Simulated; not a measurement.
# How long does PBE0 take for Ba4S5?

Ba4S5 has 9 atoms, and is taken here with a charge of −1 and with spin multiplicity 2. A run at the PBE0-D4/def2-TZVPD level (390 basis functions) finished in 68 s, on 4 threads of an Arm Neoverse V2, building on an earlier run. Every run below took under five minutes.

Neighbour distances: Ba–Ba 4.22 to 4.56 Å, Ba–S 2.76 to 3.08 Å, S–S 2.19 Å. Single points, run with an electronic-structure code. Settings: def2-TZVPD (390 functions); unrestricted; no search from other starts; core potential; started from an earlier run. Hardware for each run: 4 threads of an Arm Neoverse V2.

| Method | Energy (hartree) | Wall time | Notes |
| --- | --- | --- | --- |
| PBE-D4 | −2092.80018 | 26 s | also forces |
| r²SCAN-D4 | −2093.48072 | 58 s |  |
| PBE0-D4 | −2092.87624 | 68 s |  |

No ratio to PBE-D4 is drawn for r²SCAN-D4 or PBE0-D4, since the runs differ in settings.

The PBE0-D4 run was launched with `dft run in.yaml --threads 4 --pin off --events-out ev --progress --plain --max-ram 6963MiB`.

Times are wall-clock times, each measured once on a host shared with other jobs, which makes it rough. The program was a development build of December 2026, and later builds may differ in speed. The results hold for the settings shown, and need not be converged.
